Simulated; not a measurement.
# GeSi2N2H8 at 2 levels of theory: results, times and hardware

GeSi2N2H8 (SMILES [NH2][Ge][NH][SiH2][SiH3]) has 13 atoms, and is taken here as neutral and with spin multiplicity 1. A run at the r²SCAN-D4/def2-SVP level (136 basis functions) took 3.9 s, on 2 threads of an Arm Neoverse V1. Every run below took under ten seconds.

Neighbour distances include: Ge–N 1.81 to 1.85 Å, Si–Si 2.31 Å, Si–N 1.74 Å, Si–H 1.47 to 1.48 Å. Single points, run with an electronic-structure code. Hardware for each run: 2 threads of an Arm Neoverse V1.

| Method | Basis | Energy (hartree) | HOMO–LUMO gap (eV) | Wall time | Notes |
| --- | --- | --- | --- | --- | --- |
| r²SCAN-D4 | def2-SVP (136 functions) | −2769.69456 | 4.41 | 3.9 s | no search from other starts |
| HF | STO-3G (54 functions) | −2735.14903 | – | 0.42 s |  |

No ratio is drawn from the two times, since the runs differ in settings.

The r²SCAN-D4/def2-SVP run was launched with `dft run input.yaml --threads 2 --pin off --max-ram 6090MiB --events-out events.jsonl --progress --plain --runs-dir runs`.

Each time is the wall time of a single run on a shared host, where other jobs can slow it. The program was a development build of December 2026, and later builds may differ in speed. Unless noted, its times include a search for a lower state from other starts. Results belong to these settings; their convergence is not shown here.
